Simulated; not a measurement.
What PBE and CCSD(T) cost for CH6F2N2Si

CH6F2N2Si (SMILES CN[Si](N)(F)F) has 12 atoms, and is taken here as neutral and with spin multiplicity 1. A run at the CCSD(T)/def2-TZVPP level (281 basis functions) finished in 7.1 min, on 4 threads of an Arm Neoverse V1. Every run below took under ten minutes.

Neighbour distances include: Si–F 1.59 Å, Si–N 1.68 to 1.69 Å, C–N 1.45 Å, N–H 1.01 Å. Single points, run with an electronic-structure code. Hardware for each run: 4 threads of an Arm Neoverse V1.

Method     Basis                       Energy (hartree)  Correlation energy (hartree)  HOMO–LUMO gap (eV)  Dipole (D)  Wall time  Notes
PBE-D4     def2-TZVPP (281 functions)  −640.25406        –                             5.80                2.54        3.1 s      also forces
r²SCAN-D4  def2-TZVPP (281 functions)  −640.59142        –                             6.83                2.56        6.0 s      also forces
PBE0-D4    def2-TZVPP (281 functions)  −640.29804        –                             8.10                –           4.0 s
ωB97M-V    def2-TZVPP (281 functions)  −640.65333        –                             11.87               2.57        15 s       also forces
ωB97X-V    def2-TZVPP (281 functions)  −640.62092        –                             12.45               –           10 s
B2PLYP     def2-TZVPP (281 functions)  −640.43731        –                             –                   –           8.0 s      10 frozen orbitals
MP2        def2-QZVPP (535 functions)  −639.80054        −1.31159                      –                   –           39 s       10 frozen orbitals
CCSD(T)    def2-TZVPP (281 functions)  −639.74404        −1.28214                      –                   –           7.1 min    10 frozen orbitals

At the same numerical settings on the same kind of machine, r²SCAN-D4/def2-TZVPP took about 1.9 times as long as PBE-D4/def2-TZVPP, and ωB97M-V/def2-TZVPP about 4.8 times. No ratio to PBE-D4/def2-TZVPP is drawn for the other higher levels, since the runs differ in settings.

The CCSD(T)/def2-TZVPP run was launched with:
    dft run in.yaml --threads 4 --pin off --events-out ev --progress --plain --max-ram 10444MiB

Each time is the wall time of a single run on a host shared with other jobs, which makes it rough. The program was a development build of December 2026, and later builds may differ in speed. Unless noted, its times include a search for a lower state from other starts. Results belong to these settings; their convergence is not shown here.
